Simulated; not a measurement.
# CH3AlSi: results and run times by method

CH3AlSi has 6 atoms, and is taken here as neutral and with spin multiplicity 1. A run at the r²SCAN-D4/def2-SVP level (65 basis functions) took 2.8 s, on 2 threads of an AMD EPYC (Zen 3). Every run below took under ten seconds.

Neighbour distances: Si–C 1.84 Å, Al–C 2.14 Å, Al–H 1.67 Å, C–H 1.09 to 1.10 Å. Single points, computed with an electronic-structure code. Hardware for each run: 2 threads of an AMD EPYC (Zen 3).
- r²SCAN-D4 (def2-SVP, 65 functions; no search from other starts): 2.8 s; energy −571.43630 hartree
- HF (STO-3G, 26 functions): 0.52 s; energy −563.56452 hartree

No ratio is drawn from the two times, since the runs differ in settings.

The r²SCAN-D4/def2-SVP run was launched with `dft run input.yaml --threads 2 --pin off --max-ram 4350MiB --events-out events.jsonl --progress --plain --runs-dir runs`.

Times are wall-clock times, each measured once on a host shared with other jobs, which makes it rough. The program was a development build of December 2026, and later builds may differ in speed. Unless noted, its times include a search for a lower state from other starts. Results belong to these settings; their convergence is not shown here.
